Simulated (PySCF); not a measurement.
# C7H15OPS: results and run times by method

C7H15OPS (SMILES CC(=O)C[PH](=S)CC(C)C) has 25 atoms, and is taken here as neutral and with spin multiplicity 1. An NMR calculation at the PBE0/pcSseg-1 level (259 basis functions) needed 81 s in PySCF, on 1 thread of an Arm Neoverse V2. Every run below took under five minutes.

Neighbour distances include: P–S 1.95 Å, C–P 1.83 to 1.85 Å, C–O 1.21 Å, C–C 1.50 to 1.53 Å. NMR calculations, computed with PySCF 2.14.0 (with in-house routines). Settings: pcSseg-1 (259 functions); density fitting. Each run used 1 thread of an Arm Neoverse V2.
- KT2: 88 s; mean C shielding 125.5 ppm, mean H shielding 28.92 ppm, HOMO–LUMO gap 3.59 eV
- PBE0 (continuum solvent, water): 81 s; mean C shielding 125.0 ppm, mean H shielding 28.99 ppm, HOMO–LUMO gap 5.99 eV

No ratio is drawn from the two times, since the runs differ in settings.

Times are wall-clock times, each measured once on a shared host, where other jobs can slow it. The results hold for the settings shown, and need not be converged.
